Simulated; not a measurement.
# The cost of calculations on Ge3N4

Ge3N4 has 7 atoms, and is taken here with a charge of −1 and with spin multiplicity 2. A run at the PBE0-D4/def2-TZVPD level (310 basis functions) finished in 26 s, on 4 threads of an Arm Neoverse V2. Every run below took under a minute.

Neighbour distances: Ge–Ge 2.96 Å, Ge–N 1.90 to 2.28 Å, N–N 1.26 to 1.32 Å. Single points, computed with an electronic-structure code. Settings: def2-TZVPD (310 functions); unrestricted; no search from other starts. Each one ran with 4 threads of an Arm Neoverse V2.
- BLYP-D4 (started from an earlier run): 11 s; energy −6450.28276 hartree
- PBE-D4 (started from an earlier run): 10 s; energy −6448.95590 hartree
- PBE0-D4: 26 s; energy −6449.06065 hartree

No ratio to PBE-D4 is drawn for PBE0-D4, since the runs differ in settings. The highest filled level lies above zero in at least one run, where the extra charge is then held only by the finite basis.

The PBE0-D4 run was launched with `dft run in.yaml --threads 4 --pin off --events-out ev --progress --plain --max-ram 4787MiB`.

Times are wall-clock times, each measured once on a host shared with other jobs, which makes it rough. The program was a development build of December 2026, and later builds may differ in speed. Results belong to these settings; their convergence is not shown here.
